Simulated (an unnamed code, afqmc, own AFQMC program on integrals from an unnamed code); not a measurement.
# The cost of calculations on AlBSiH

AlBSiH has 4 atoms, and is taken here as neutral and with spin multiplicity 2. A run at the CCSDT(Q)/cc-pVDZ level (55 basis functions) took 2.0 min in the unnamed code, on 1 thread of an Arm Neoverse V2.

Neighbour distances: Al–Si 2.31 Å, Al–B 2.11 Å, Si–H 1.64 Å. Single points, run with the unnamed code. Settings: cc-pVDZ (55 functions). Each one ran with 1 thread of an Arm Neoverse V2.

| Method | Energy (hartree) | Correlation energy (hartree) | Wall time | Notes |
| --- | --- | --- | --- | --- |
| PBE | −556.81866 | – | 26 s | unrestricted |
| r²SCAN | −557.07230 | – | 69 s | unrestricted |
| HF | −555.91682 | – | 4.2 s | unrestricted |
| B3LYP | −557.17977 | – | 21 s | unrestricted |
| PBE0 | −556.86840 | – | 18 s | unrestricted |
| ωB97M-V | −557.08252 | – | 69 s | unrestricted |
| PBE-QIDH | −556.66025 | – | 29 s | 11 frozen orbitals; unrestricted |
| MP2 | −556.08386 | −0.16705 | 6.0 s | 11 frozen orbitals; unrestricted; also forces |
| RPA@PBE | −556.26980 | −0.40348 | 34 s | 11 frozen orbitals; unrestricted |
| SC-NEVPT2(9,9) | −556.09714 | – | 21 s | frozen core; restricted open-shell |
| CCSD(T) | −556.14334 | −0.22652 | 35 s | 11 frozen orbitals; unrestricted |
| CCSDT(Q) | −556.15106 | −0.23425 | 2.0 min | 11 frozen orbitals; unrestricted |

No ratio to PBE is drawn for the higher levels, because of different settings or searches for a lower state. ⟨S²⟩ of the unrestricted determinant reaches 1.76, against 0.75 for a pure spin state. CCSDT(Q) lies 7.72 millihartree below CCSD(T). The T1 diagnostic reaches 0.081, so coupled cluster is less dependable here than usual.

The geometry is the same as above. Single point, run with afqmc (an in-house AFQMC program). Settings: cc-pVDZ (55 functions); unrestricted; 11 correlated electrons; integrals made beforehand. AFQMC/HF (phaseless, with the HF trial state; statistical error 2.19 millihartree) result: energy −556.14675 hartree.

The CCSDT(Q) run was launched with `dft run in.yaml --threads 1 --pin off --events-out ev --progress --plain --max-ram 2393MiB`.

Each time is the wall time of a single run on a host shared with other jobs, which makes it rough. The unnamed code was a development build of December 2026, and later builds may differ in speed. Unless noted, its times include a search for a lower state from other starts. The results hold for the settings shown, and need not be converged.
